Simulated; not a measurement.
Timings for C4H4S3: r²SCAN, CCSD(T) and more

C4H4S3 (SMILES Sc1cscc1S) has 11 atoms, and is taken here as neutral and with spin multiplicity 1. A run at the CCSD(T)/def2-SVP level (130 basis functions) took 17 s, on 2 threads of an Intel Xeon Platinum 8488C (Sapphire Rapids). Every run below took under a minute.

Neighbour distances: C–S 1.73 to 1.78 Å, C–C 1.37 to 1.44 Å, S–H 1.35 Å, C–H 1.09 Å. Single points, run with an electronic-structure code. Each run used 2 threads of an Intel Xeon Platinum 8488C (Sapphire Rapids).

Method   Basis                       Energy (hartree)  Correlation energy (hartree)  Wall time  Notes
MP2      def2-TZVPP (306 functions)  −1347.61504       −1.16349                      14 s       19 frozen orbitals
CCSD(T)  def2-SVP (130 functions)    −1346.87749       −1.01525                      17 s       19 frozen orbitals

No cost ratio is given, since the runs differ in settings.

Another geometry was used too. Neighbour distances: C–S 1.72 to 1.76 Å, C–C 1.36 to 1.43 Å, S–H 1.33 Å, C–H 1.07 Å. Single point, run with an electronic-structure code. Settings: def2-SVP (130 functions); no search from other starts. r²SCAN-D4 took 1.8 s on 2 threads of an Intel Xeon Platinum 8488C (Sapphire Rapids). Result: energy −1348.73664 hartree, HOMO–LUMO gap 4.11 eV.

The CCSD(T)/def2-SVP run was launched with:
    dft run input.yaml --threads 2 --pin off --max-ram 5220MiB --events-out events.jsonl --progress --plain --runs-dir runs

Each time is the wall time of a single run on a shared host, where other jobs can slow it. The times of the program are those of a development build of December 2026. Unless noted, its times include a search for a lower state from other starts. The results hold for the settings shown, and need not be converged.
